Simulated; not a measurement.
# Timings for C2H6ClInO: BLYP, CCSD(T) and more

C2H6ClInO (SMILES C[CH2][In]([OH])[Cl]) has 11 atoms, and is taken here as neutral and with spin multiplicity 1. A run at the CCSD(T)/def2-TZVPP level (269 basis functions) needed 4.9 min, on 4 threads of an AMD EPYC 7B13 (Zen 3). Every run below took under ten minutes.

Neighbour distances include: In–Cl 2.34 Å, In–O 1.98 Å, In–C 2.15 Å, C–C 1.52 Å. Single points, run with an electronic-structure code. Settings: core potential. Each run used 4 threads of an AMD EPYC 7B13 (Zen 3).

| Method | Basis | Energy (hartree) | Correlation energy (hartree) | HOMO–LUMO gap (eV) | Dipole (D) | Wall time | Notes |
| --- | --- | --- | --- | --- | --- | --- | --- |
| BLYP-D4 | def2-TZVPP (269 functions) | −805.44194 | – | 4.39 | – | 2.4 s |  |
| revPBE-D4 | def2-TZVPP (269 functions) | −805.47006 | – | 4.55 | – | 2.7 s |  |
| B97M-V | def2-TZVPP (269 functions) | −805.39297 | – | 4.89 | – | 9.5 s |  |
| r²SCAN-D4 | def2-TZVPP (269 functions) | −805.48883 | – | 5.03 | 4.81 | 6.0 s | also forces |
| HSE06-D4 | def2-TZVPP (269 functions) | −805.18969 | – | 5.85 | – | 4.7 s |  |
| PBE0-D4 | def2-TZVPP (269 functions) | −805.20747 | – | 6.61 | – | 4.9 s |  |
| r²SCANh-D4 | def2-TZVPP (269 functions) | −805.46545 | – | 5.80 | – | 6.0 s |  |
| PBE-QIDH | def2-TZVPP (269 functions) | −804.89485 | – | – | – | 8.0 s | 12 frozen orbitals |
| MP2 | def2-QZVPP (503 functions) | −804.29480 | −1.32550 | – | – | 25 s | 12 frozen orbitals |
| RPA@PBE | def2-TZVPP (269 functions) | −804.55680 | −1.67783 | – | – | 10 s | 12 frozen orbitals |
| CCSD(T) | def2-TZVPP (269 functions) | −804.09495 | −1.14756 | – | – | 4.9 min | 12 frozen orbitals |

With matching settings and hardware, PBE-QIDH/def2-TZVPP took about 3.3 times as long as BLYP-D4/def2-TZVPP, RPA@PBE/def2-TZVPP about 4.2 times and CCSD(T)/def2-TZVPP about 120 times. No ratio to BLYP-D4/def2-TZVPP is drawn for r²SCAN-D4/def2-TZVPP or MP2/def2-QZVPP, since the runs differ in settings.

The CCSD(T)/def2-TZVPP run was launched with `dft run in.yaml --threads 4 --pin off --events-out ev --progress --plain --max-ram 10444MiB`.

Each time is the wall time of a single run on a host shared with other jobs, which makes it rough. The program was a development build of December 2026, and later builds may differ in speed. Unless noted, its times include a search for a lower state from other starts. Results belong to these settings; their convergence is not shown here.
